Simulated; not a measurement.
# B2N at 8 levels of theory: results, times and hardware

B2N has 3 atoms, and is taken here as neutral and with spin multiplicity 2. A run at the RPA@PBE/cc-pVTZ level (90 basis functions) finished in 2.2 s, on one NVIDIA H100 GPU and 2 threads of an AMD EPYC 7R13 (Zen 3).

Neighbour distances: B–N 1.31 Å. Single points, computed with an electronic-structure code. Settings: cc-pVTZ (90 functions); unrestricted.

| Method | Energy (hartree) | Correlation energy (hartree) | Wall time | Hardware | Notes |
| --- | --- | --- | --- | --- | --- |
| PBE | −104.20474 | – | 1.9 s | 1 × NVIDIA H100 + 2 threads, AMD EPYC 7R13 (Zen 3) |  |
| r²SCAN | −104.28144 | – | 5.5 s | 1 × NVIDIA H100 + 2 threads, AMD EPYC 7R13 (Zen 3) |  |
| HF | −103.73694 | – | 3.0 s | 1 thread, AMD EPYC 7R13 (Zen 3) |  |
| B3LYP | −104.35532 | – | 1.8 s | 1 × NVIDIA H100 + 2 threads, AMD EPYC 7R13 (Zen 3) |  |
| PBE0 | −104.20187 | – | 3.5 s | 1 × NVIDIA H100 + 2 threads, AMD EPYC 7R13 (Zen 3) |  |
| ωB97M-V | −104.30321 | – | 2.9 s | 1 × NVIDIA H100 + 2 threads, AMD EPYC 7R13 (Zen 3) |  |
| B2PLYP | −104.25156 | – | 3.0 s | 1 × NVIDIA H100 + 2 threads, AMD EPYC 7R13 (Zen 3) | 3 frozen orbitals |
| RPA@PBE | −104.28288 | −0.59670 | 2.2 s | 1 × NVIDIA H100 + 2 threads, AMD EPYC 7R13 (Zen 3) | 3 frozen orbitals |

No ratio to PBE is drawn for the higher levels, because of searches for a lower state.

Neighbour distances at the start: B–N 1.32 Å. Geometry optimisations, run with an electronic-structure code. Settings: def2-TZVPP (93 functions); unrestricted.

| Method | Energy (hartree) | Wall time | Hardware |
| --- | --- | --- | --- |
| PBE | −104.20785 | 3.8 s | 6 threads, Arm Neoverse V2 |
| r²SCAN | −104.28391 | 16 s | 6 threads, Arm Neoverse N1 |
| PBE0 | −104.20489 | 3.9 s | 6 threads, Arm Neoverse N1 |

No ratio to PBE is drawn for r²SCAN or PBE0, since the runs differ in hardware.

The RPA@PBE/cc-pVTZ run was launched with `dft run in.yaml --threads 2 --pin off --events-out ev --progress --plain --max-ram 16896MiB --backend cuda --devices 0, --max-vram 18GiB`.

Times are wall-clock times, each measured once on a shared host, where other jobs can slow it. Other jobs may have used the GPU too. The times of the program are those of a development build of December 2026. Unless noted, its times include a search for a lower state from other starts. The results hold for the settings shown, and need not be converged.
